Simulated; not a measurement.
# How long does HSE06 take for MgGeN2?

The system is a crystal of composition MgGeN2. A run at the HSE06 level (16 atoms, 4×2×4 k mesh) needed 3.6 min, on 8 threads of an AMD EPYC (Zen 3). Every run below took under five minutes.

Cell: 16 atoms, space group Pna2_1, edges of 5.502, 6.624 and 5.177 Å, angles of 90°, 11.79 Å³ per atom. Single points with bands on a path, computed with an electronic-structure code. Settings: no spin polarisation.
- PBEsol (plane waves to 420 eV with PAW; 4×2×4 mesh; also forces and stress): 11 s on 8 threads of an AMD EPYC (Zen 3); gap 2.74 eV, pressure 0.0 GPa, largest force 0.015 eV/Å
- r²SCAN (plane waves to 500 eV with PAW; 4×4×6 mesh; also forces, stress and fields on a grid): 77 s on 4 threads of an AMD EPYC (Zen 3); gap 3.30 eV, pressure −0.9 GPa, largest force 0.069 eV/Å
- HSE06 (plane waves to 420 eV with PAW; 4×2×4 mesh; also fields on a grid): 3.6 min on 8 threads of an AMD EPYC (Zen 3); gap 4.09 eV

No ratio to PBEsol is drawn for r²SCAN or HSE06, since the runs differ in hardware or settings. From PBEsol to HSE06 the gap goes from 2.74 to 4.09 eV.

Starting cell: 16 atoms, space group Pna2_1, edges of 5.554, 6.666 and 5.227 Å, angles of 90°, 12.09 Å³ per atom. Relaxations of cell and atoms, computed with an electronic-structure code. Settings: a 4×4×6 k mesh; no spin polarisation. Hardware for each run: 8 threads of an Intel Xeon at 2.5 GHz (Skylake/Cascade Lake).
- PBE-D3(BJ) (plane waves to 420 eV with PAW): 2.1 min; relaxed volume 11.81 Å³/atom, gap 2.78 eV
- r²SCAN (plane waves to 500 eV with PAW): 2.1 min; relaxed volume 11.74 Å³/atom, gap 3.35 eV

No ratio is drawn from the two times, since the runs differ in settings.

The HSE06 run was launched with `dft run input.yaml --threads 8 --pin off --max-ram 22528MiB --backend cpu --events-out ev --progress --plain --runs-dir out`.

Each time is the wall time of a single run on a host shared with other jobs, which makes it rough. The program was a development build of December 2026, and later builds may differ in speed. Gaps are read on the k mesh, which can miss the band edges. Results belong to these settings; their convergence is not shown here.
